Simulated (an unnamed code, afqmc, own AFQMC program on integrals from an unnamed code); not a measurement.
# How long does CCSD(T) take for ScSiH4O2Cl?

ScSiH4O2Cl has 9 atoms, and is taken here as neutral and with spin multiplicity 1. A run at the CCSD(T)/def2-QZVPP level (467 basis functions) finished in 17 s in the unnamed code, on one NVIDIA H100 GPU and 1 thread of an AMD EPYC 7R13 (Zen 3).

Neighbour distances include: Sc–Cl 2.31 Å, Sc–O 1.83 to 1.87 Å, Si–O 1.66 Å, Si–H 1.49 to 1.50 Å. Single points, run with the unnamed code. Hardware for each run: one NVIDIA H100 GPU and 1 thread of an AMD EPYC 7R13 (Zen 3).

| Method | Basis | Energy (hartree) | Correlation energy (hartree) | Wall time | Notes |
| --- | --- | --- | --- | --- | --- |
| PBE | def2-TZVP (205 functions) | −1662.87899 | – | 1.9 s | unrestricted |
| r²SCAN | def2-TZVP (205 functions) | −1663.44316 | – | 2.8 s | unrestricted |
| HF | def2-SVP (115 functions) | −1660.07584 | – | 1.1 s | unrestricted |
| B3LYP | def2-TZVP (205 functions) | −1663.66370 | – | 2.1 s | unrestricted |
| PBE0 | def2-TZVP (205 functions) | −1662.97321 | – | 2.8 s | unrestricted |
| ωB97M-V | def2-TZVP (205 functions) | −1663.46453 | – | 4.6 s | unrestricted |
| B2PLYP | def2-TZVP (205 functions) | −1663.02670 | – | 2.4 s | 21 frozen orbitals; unrestricted |
| CCSD(T) | def2-TZVPP (266 functions) | −1661.57289 | −0.94204 | 3.4 s | 21 frozen orbitals |
| CCSD(T) | def2-QZVPP (467 functions) | −1661.68389 | −1.01000 | 17 s | 21 frozen orbitals |

No ratio to PBE/def2-TZVP is drawn for the higher levels, because of different settings or searches for a lower state.

The geometry is the same as above. Single point, run with afqmc (an in-house AFQMC program). Settings: def2-SVP (115 functions); 30 correlated electrons; integrals made beforehand. AFQMC/CISD (phaseless, with the CISD trial state; statistical error 0.25 millihartree) result: energy −1660.80258 hartree.

The CCSD(T)/def2-QZVPP run was launched with `dft run in.yaml --threads 1 --pin off --events-out ev --progress --plain --max-ram 15360MiB --backend cuda --devices 0, --max-vram 18GiB`.

Each time is the wall time of a single run on a shared host, where other jobs can slow it. Other jobs may have used the GPU too. The unnamed code was a development build of December 2026, and later builds may differ in speed. Unless noted, its times include a search for a lower state from other starts. The results hold for the settings shown, and need not be converged.
